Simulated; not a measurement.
How long does BHLYP take for CH9NSi3?

CH9NSi3 has 14 atoms, and is taken here as neutral and with spin multiplicity 1. A geometry optimisation at the BHLYP/STO-3G level (46 basis functions) needed 32 s, on 1 thread of an Arm Neoverse V2. Every run below took under a minute.

Neighbour distances at the start include: Si–Si 2.23 to 2.77 Å, Si–N 1.64 Å, Si–C 1.91 to 1.98 Å, Si–H 1.44 to 1.54 Å. Geometry optimisations, computed with an electronic-structure code.

Method  Basis                     Energy (hartree)  Dipole (D)  Wall time  Hardware                                        Notes
PBE-D4  def2-SVP (127 functions)  −965.85332        1.92        11 s       4 threads, Intel Xeon 6975P-C (Granite Rapids)
BHLYP   STO-3G (46 functions)     −955.47335        1.61        32 s       1 thread, Arm Neoverse V2                       no search from other starts

No ratio is drawn from the two times, since the runs differ in hardware and settings.

The BHLYP/STO-3G run was launched with:
    dft run input.yaml --threads 1 --pin off --max-ram 2048MiB --backend cpu --events-out ev --progress --plain --runs-dir out

Times are wall-clock times, each measured once on a host shared with other jobs, which makes it rough. The times of the program are those of a development build of December 2026. Unless noted, its times include a search for a lower state from other starts. Results belong to these settings; their convergence is not shown here.
